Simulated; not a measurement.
# PdCl2 at 3 levels of theory: results, times and hardware

The system is a crystal of composition PdCl2. A run at the HSE06 level (3 atoms, 6×6×4 k mesh) took 2.5 min, on 2 threads of an Arm Neoverse N1. Every run below took under five minutes.

Cell: 3 atoms, space group P-3m1, edges of 3.730, 3.730 and 6.540 Å, angles of 90°, 90° and 120°, 26.27 Å³ per atom. Single points with forces, stress and populations, run with an electronic-structure code. Settings: spin-polarised. Each one ran with 2 threads of an Arm Neoverse N1.
- PBE (plane waves to 420 eV with PAW; 10×10×6 mesh): 18 s; gap 0.40 eV, pressure 0.0 GPa, largest force 0.001 eV/Å, net moment 2.00 μB
- r²SCAN (plane waves to 500 eV with PAW; 10×10×6 mesh; also fields on a grid): 39 s; gap 1.09 eV, pressure −1.0 GPa, largest force 0.019 eV/Å, net moment 2.00 μB
- HSE06 (plane waves to 420 eV with PAW; 6×6×4 mesh; also fields on a grid): 2.5 min; gap 2.33 eV, pressure −1.0 GPa, largest force 0.120 eV/Å, net moment 2.00 μB

No ratio to PBE is drawn for r²SCAN or HSE06, since the runs differ in settings.

The HSE06 run was launched with `dft run input.yaml --threads 2 --pin off --max-ram 2662MiB --backend cpu --events-out ev --progress --plain --runs-dir out`.

Times are wall-clock times, each measured once on a host shared with other jobs, which makes it rough. The times of the program are those of a development build of December 2026. With spin, its times can include a search for a lower state. Gaps are read on the k mesh, which can miss the band edges. The results hold for the settings shown, and need not be converged.
